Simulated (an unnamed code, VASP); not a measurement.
# Ga15AlAsP15: results and run times by method

The system is a periodic cell of composition Ga15AlAsP15. A run at the HSE06 level (64 atoms, 1×1×1 k mesh) needed 19 s in the unnamed code, on one NVIDIA GB200 GPU and 8 threads of an Arm Neoverse V2.

Cell: 64 atoms, space group P1, edges of 10.908 Å, angles of 90°, 20.28 Å³ per atom. Single point with forces, populations and analysis of states, run with the unnamed code. Settings: plane waves to 420 eV with PAW; a 1×1×1 k mesh; no spin polarisation. HSE06 took 19 s on one NVIDIA GB200 GPU and 8 threads of an Arm Neoverse V2. Result: gap 2.21 eV, largest force 0.094 eV/Å.

The cell is the same as above. Single point with forces, stress and fields on a grid, run with VASP 6.6.1. Settings: plane waves to 500 eV with PAW (Al, As, Ga_d, P); a 1×1×1 shifted k mesh; no spin polarisation; symmetry off; PBEsol with 1 MPI rank on an Intel Xeon Platinum 8488C (Sapphire Rapids). Result: gap 1.95 eV, pressure −0.1 GPa, largest force 0.033 eV/Å.

The HSE06 run was launched with `dft run in.yaml --threads 8 --pin off --max-ram 118750MiB --runs-dir r --events-out ev --progress --plain --backend cuda --devices 0, --max-vram 170GiB`.

Times are wall-clock times, each measured once on a host shared with other jobs, which makes it rough. Other jobs may have used the GPU too. The times of the unnamed code are those of a development build of December 2026. Gaps are read on the k mesh, which can miss the band edges. The results hold for the settings shown, and need not be converged.
